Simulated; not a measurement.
# How long does RPA@PBE take for C20H18S4?

C20H18S4 (SMILES Cc1csc(-c2sc(-c3sc(-c4sccc4C)cc3C)cc2C)c1) has 42 atoms, and is taken here as neutral and with spin multiplicity 1. A run at the RPA@PBE/def2-SVP level (442 basis functions) finished in 6.0 s, on one NVIDIA H100 GPU and 2 threads of an AMD EPYC 7R13 (Zen 3), building on an earlier run. Every run below took under ten seconds.

Neighbour distances: C–S 1.72 to 1.75 Å, C–C 1.37 to 1.50 Å, C–H 1.09 to 1.10 Å. Single points, run with an electronic-structure code. Settings: no search from other starts. Each one ran with one NVIDIA H100 GPU and 2 threads of an AMD EPYC 7R13 (Zen 3).

| Method | Basis | Energy (hartree) | Correlation energy (hartree) | HOMO–LUMO gap (eV) | Dipole (D) | Wall time | Notes |
| --- | --- | --- | --- | --- | --- | --- | --- |
| PBE-D4 | def2-TZVP (876 functions) | −2364.46627 | – | 1.88 | 0.13 | 5.5 s | density fitting; started from an earlier run; also forces |
| revPBE-D4 | def2-TZVP (876 functions) | −2365.76143 | – | 1.88 | – | 4.0 s | density fitting; started from an earlier run |
| r²SCAN-D4 | def2-TZVP (876 functions) | −2365.54562 | – | 2.01 | – | 5.5 s | density fitting; started from an earlier run |
| HF | 6-31G (268 functions) | −2357.37377 | – | 7.63 | – | 2.6 s |  |
| BHLYP-D4 | def2-TZVP (876 functions) | −2365.62252 | – | 4.56 | – | 4.5 s | density fitting; started from an earlier run |
| PBE0-D4 | def2-TZVP (876 functions) | −2364.64989 | – | 3.19 | 0.18 | 6.5 s | density fitting; started from an earlier run; also forces |
| ωB97X-V | def2-TZVP (876 functions) | −2365.60797 | – | 6.75 | – | 8.5 s | density fitting; started from an earlier run |
| MP2 | def2-SVP (442 functions) | −2360.05263 | −3.21235 | – | – | 4.7 s | 40 frozen orbitals; started from an earlier run |
| RPA@PBE | def2-SVP (442 functions) | −2361.65673 | −4.99694 | – | – | 6.0 s | 40 frozen orbitals; started from an earlier run |

No ratio to PBE-D4/def2-TZVP is drawn for the higher levels, because of different settings or a start from an earlier run.

The RPA@PBE/def2-SVP run was launched with `dft run in.yaml --threads 2 --pin off --events-out ev --progress --plain --max-ram 20480MiB --backend cuda --devices 0, --max-vram 18GiB`.

Each time is the wall time of a single run on a shared host, where other jobs can slow it. Other jobs may have used the GPU too. The times of the program are those of a development build of December 2026. Results belong to these settings; their convergence is not shown here.
